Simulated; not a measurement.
# The cost of calculations on CH2BF

CH2BF has 5 atoms, and is taken here as neutral and with spin multiplicity 1. A run at the CCSD(T)/def2-TZVPP level (121 basis functions) needed 3.6 s, on 2 threads of an Arm Neoverse V1. Every run below took under ten seconds.

Neighbour distances: C–F 1.38 Å, B–C 1.58 Å, C–H 1.10 Å. Single points, computed with an electronic-structure code. Settings: def2-TZVPP (121 functions). Hardware for each run: 2 threads of an Arm Neoverse V1.

| Method | Energy (hartree) | Correlation energy (hartree) | HOMO–LUMO gap (eV) | Wall time | Notes |
| --- | --- | --- | --- | --- | --- |
| PBE-D4 | −163.72305 | – | – | 0.85 s |  |
| r²SCAN-D4 | −163.82471 | – | – | 2.0 s |  |
| B3LYP-D4 | −163.92698 | – | – | 1.0 s |  |
| PBE0-D4 | −163.73290 | – | 4.16 | 1.0 s |  |
| ωB97M-V | −163.86377 | – | – | 3.1 s |  |
| CCSD(T) | −163.61585 | −0.52965 | – | 3.6 s | 3 frozen orbitals |

With matching settings and hardware, ωB97M-V took about 1.5 times as long as r²SCAN-D4, and CCSD(T) about 1.8 times.

The CCSD(T) run was launched with `dft run in.yaml --threads 2 --pin off --events-out ev --progress --plain --max-ram 4352MiB`.

Each time is the wall time of a single run on a host shared with other jobs, which makes it rough. The times of the program are those of a development build of December 2026. Unless noted, its times include a search for a lower state from other starts. Results belong to these settings; their convergence is not shown here.
